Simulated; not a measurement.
What PBE and r²SCAN cost for Ca3PbSe4

The system is a crystal of composition Ca3PbSe4. A run at the r²SCAN level (8 atoms, 6×6×6 k mesh) took 36 s, on 2 threads of an Arm Neoverse V1. Every run below took under a minute.

Cell: 8 atoms, space group I4/mmm, edges of 7.359 Å, angles of 131.8°, 131.8° and 70.5°, 27.13 Å³ per atom. Single points with forces, stress and bands on a path, computed with an electronic-structure code. Settings: a 6×6×6 k mesh; no spin polarisation. Hardware for each run: 2 threads of an Arm Neoverse V1.

Method  Basis        Gap (eV)  Pressure (GPa)  Largest force (eV/Å)  Wall time
PBE     PAW, 420 eV  1.51      0.7             0.019                 17 s
r²SCAN  PAW, 500 eV  1.80      0.0             0.001                 36 s

No ratio is drawn from the two times, since the runs differ in settings.

The r²SCAN run was launched with:
    dft run input.yaml --threads 2 --pin off --max-ram 3686MiB --backend cpu --events-out ev --progress --plain --runs-dir out

Each time is the wall time of a single run on a host shared with other jobs, which makes it rough. The times of the program are those of a development build of December 2026. Gaps are read on the k mesh, which can miss the band edges. The results hold for the settings shown, and need not be converged.
